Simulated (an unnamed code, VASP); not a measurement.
HgI: results and run times by method

The system is a crystal of composition HgI. A relaxation of cell and atoms at the r²SCAN level (2 atoms, 6×6×6 k mesh) needed 87 s in the unnamed code, on 1 thread of an Intel Xeon at 2.5 GHz (Skylake/Cascade Lake).

Starting cell: 2 atoms, space group F-43m, edges of 4.659 Å, angles of 60°, 35.76 Å³ per atom. Relaxation of cell and atoms, run with the unnamed code. Settings: plane waves to 500 eV with PAW; a 6×6×6 k mesh; no spin polarisation. r²SCAN took 87 s on 1 thread of an Intel Xeon at 2.5 GHz (Skylake/Cascade Lake). Result: relaxed volume 46.41 Å³/atom, no gap.

Starting cell: 2 atoms, space group F-43m, edges of 4.995 Å, angles of 60°, 44.06 Å³ per atom. Relaxation of cell and atoms, run with VASP 6.6.1. Settings: plane waves to 500 eV with PAW (Hg, I); a 10×10×10 k mesh; no spin polarisation; PBEsol. Result: relaxed volume 44.74 Å³/atom, no gap.

A busy host probably lengthened the run of PBEsol.

The r²SCAN run was launched with:
    dft run input.yaml --threads 1 --pin off --max-ram 2560MiB --backend cpu --events-out ev --progress --plain --runs-dir out

Times are wall-clock times, each measured once on a shared host, where other jobs can slow it. The unnamed code was a development build of December 2026, and later builds may differ in speed. Results belong to these settings; their convergence is not shown here.
